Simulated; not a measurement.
The cost of calculations on C7H9B

C7H9B (SMILES C=CB1C=CC(C)=C1) has 17 atoms, and is taken here as neutral and with spin multiplicity 1. A run at the CCSD(T)/def2-SVP level (157 basis functions) needed 4.0 min, on 2 threads of an AMD EPYC (Zen 3). Every run below took under five minutes.

Neighbour distances: C–C 1.36 to 1.52 Å, B–C 1.55 to 1.59 Å, C–H 1.10 to 1.11 Å. Single points, run with an electronic-structure code. Each one ran with 2 threads of an AMD EPYC (Zen 3).

Method   Basis                       Energy (hartree)  Correlation energy (hartree)  Wall time  Notes
MP2      def2-TZVPP (374 functions)  −296.26082        −1.21103                      77 s       8 frozen orbitals
CCSD(T)  def2-SVP (157 functions)    −295.84885        −1.11758                      4.0 min    8 frozen orbitals

No cost ratio is given, since the runs differ in settings.

Another geometry was used too. Neighbour distances: C–C 1.33 to 1.49 Å, B–C 1.54 to 1.58 Å, C–H 1.08 to 1.09 Å. Single point, computed with an electronic-structure code. Settings: def2-SVP (157 functions); no search from other starts. r²SCAN-D4 took 12 s on 2 threads of an AMD EPYC (Zen 3). Result: energy −296.54422 hartree, HOMO–LUMO gap 1.96 eV.

The CCSD(T)/def2-SVP run was launched with:
    dft run input.yaml --threads 2 --pin off --max-ram 5220MiB --events-out events.jsonl --progress --plain --runs-dir runs

Times are wall-clock times, each measured once on a host shared with other jobs, which makes it rough. The program was a development build of December 2026, and later builds may differ in speed. Unless noted, its times include a search for a lower state from other starts. The results hold for the settings shown, and need not be converged.
